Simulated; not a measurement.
C4H11BSi: results and run times by method

C4H11BSi (SMILES BC([SiH3])CC=C) has 17 atoms, and is taken here as neutral and with spin multiplicity 1. A run at the r²SCAN-D4/def2-SVP level (143 basis functions) took 1.5 s, on 4 threads of an Arm Neoverse V2. Every run below took under ten seconds.

Neighbour distances include: Si–C 1.93 Å, C–C 1.32 to 1.54 Å, B–C 1.55 Å, Si–H 1.46 Å. Single points, run with an electronic-structure code. Each run used 4 threads of an Arm Neoverse V2.

Method     Basis                     Energy (hartree)  Wall time  Notes
r²SCAN-D4  def2-SVP (143 functions)  −472.95631        1.5 s      no search from other starts
HF         STO-3G (45 functions)     −465.95869        0.16 s

No ratio is drawn from the two times, since the runs differ in settings.

The r²SCAN-D4/def2-SVP run was launched with:
    dft run input.yaml --threads 4 --pin off --max-ram 7830MiB --events-out events.jsonl --progress --plain --runs-dir runs

Each time is the wall time of a single run on a host shared with other jobs, which makes it rough. The program was a development build of December 2026, and later builds may differ in speed. Unless noted, its times include a search for a lower state from other starts. The results hold for the settings shown, and need not be converged.
